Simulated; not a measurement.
# Timings for ZrAl26As27: PBE and r²SCAN

The system is a supercell of composition ZrAl26As27. A run at the r²SCAN level (54 atoms, 2×2×2 k mesh) needed 5.3 min, on 4 threads of an Arm Neoverse V2. Every run below took under ten minutes.

Starting cell: 54 atoms, edges of 12.008 Å, angles of 60°, 22.67 Å³ per atom. Relaxation of the atoms, run with an electronic-structure code. Further output: populations and field gradients. Settings: plane waves to 420 eV with PAW; a 2×2×2 k mesh; spin-polarised. PBE took 6.3 min on 4 threads of an Arm Neoverse V1. Result: no gap, net moment 0.36 μB.

Cell: 54 atoms, edges of 12.008 Å, angles of 60°, 22.67 Å³ per atom. Its atoms' positions may differ from those above. Single point with forces, stress, populations and field gradients, computed with an electronic-structure code. Settings: plane waves to 500 eV with PAW; a 2×2×2 k mesh; spin-polarised. r²SCAN took 5.3 min on 4 threads of an Arm Neoverse V2. Result: no gap, pressure 1.4 GPa, largest force 0.093 eV/Å, net moment 0.94 μB.

The r²SCAN run was launched with `dft run input.yaml --threads 4 --pin off --max-ram 10240MiB --backend cpu --events-out ev --progress --plain --runs-dir out`.

Times are wall-clock times, each measured once on a host shared with other jobs, which makes it rough. The times of the program are those of a development build of December 2026. With spin, its times can include a search for a lower state. The results hold for the settings shown, and need not be converged.
